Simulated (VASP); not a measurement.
# What PBE and r²SCAN cost for Cl

The system is a crystal of composition Cl. A relaxation of cell and atoms at the r²SCAN level (2 atoms, 6×6×6 k mesh) finished in 74 s in VASP, with 1 MPI rank on an Intel Xeon 6975P-C (Granite Rapids).

Starting cell: 2 atoms, space group Fd-3m, edges of 4.349 Å, angles of 60°, 29.08 Å³ per atom. Relaxations of cell and atoms, computed with VASP 6.6.1. Settings: no spin polarisation.
- PBE (plane waves to 600 eV with PAW (Cl); 13×13×13 mesh): 85 s with 1 MPI rank on an AMD EPYC 9R45 (Zen 5); relaxed volume 33.45 Å³/atom, no gap
- r²SCAN (plane waves to 550 eV with PAW (Cl); 6×6×6 mesh): 74 s with 1 MPI rank on an Intel Xeon 6975P-C (Granite Rapids); relaxed volume 32.94 Å³/atom, no gap

No ratio is drawn from the two times, since the runs differ in hardware and settings. The time of r²SCAN includes a first relaxation with PBE, which took 11 s.

Each step of the r²SCAN run was launched with `mpirun -np 1 vasp_std > vasp.out`.

Times are wall-clock times, each measured once on a host shared with other jobs, which makes it rough. Results belong to these settings; their convergence is not shown here.
